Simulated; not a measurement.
How long does CCSD(T) take for CH3F2OSi?

CH3F2OSi (SMILES CO[Si](F)F) has 8 atoms, and is taken here as neutral and with spin multiplicity 2. A run at the CCSD(T)/def2-TZVPP level (208 basis functions) needed 3.6 min, on 4 threads of an AMD EPYC 7B13 (Zen 3). Every run below took under five minutes.

Neighbour distances: Si–F 1.59 Å, Si–O 1.62 Å, C–O 1.42 Å, C–H 1.09 Å. Single points, computed with an electronic-structure code. Settings: unrestricted. Hardware for each run: 4 threads of an AMD EPYC 7B13 (Zen 3).

Method      Basis                       Energy (hartree)  Correlation energy (hartree)  Dipole (D)  Wall time  Notes
LDA         def2-TZVPP (208 functions)  −601.24957        –                             –           1.1 s
revPBE-D4   def2-TZVPP (208 functions)  −604.42489        –                             –           1.8 s
B97M-V      def2-TZVPP (208 functions)  −604.40911        –                             –           7.5 s
r²SCAN-D4   def2-TZVPP (208 functions)  −604.41965        –                             2.41        4.2 s      also forces
HSE06-D4    def2-TZVPP (208 functions)  −604.12429        –                             –           2.9 s
PBE0-D4     def2-TZVPP (208 functions)  −604.14460        –                             –           2.7 s
r²SCAN0-D4  def2-TZVPP (208 functions)  −604.37406        –                             –           4.4 s
PBE-QIDH    def2-TZVPP (208 functions)  −604.02000        –                             –           3.9 s      9 frozen orbitals
MP2         def2-QZVPP (388 functions)  −603.68885        −1.08479                      –           14 s       9 frozen orbitals
RPA@PBE     def2-TZVPP (208 functions)  −604.06134        −1.55107                      –           4.6 s      9 frozen orbitals
CCSD(T)     def2-TZVPP (208 functions)  −603.62606        −1.04760                      –           3.6 min    9 frozen orbitals

No ratio to LDA/def2-TZVPP is drawn for the higher levels, because of different settings or searches for a lower state.

The CCSD(T)/def2-TZVPP run was launched with:
    dft run in.yaml --threads 4 --pin off --events-out ev --progress --plain --max-ram 10444MiB

Times are wall-clock times, each measured once on a host shared with other jobs, which makes it rough. The program was a development build of December 2026, and later builds may differ in speed. Unless noted, its times include a search for a lower state from other starts. The results hold for the settings shown, and need not be converged.
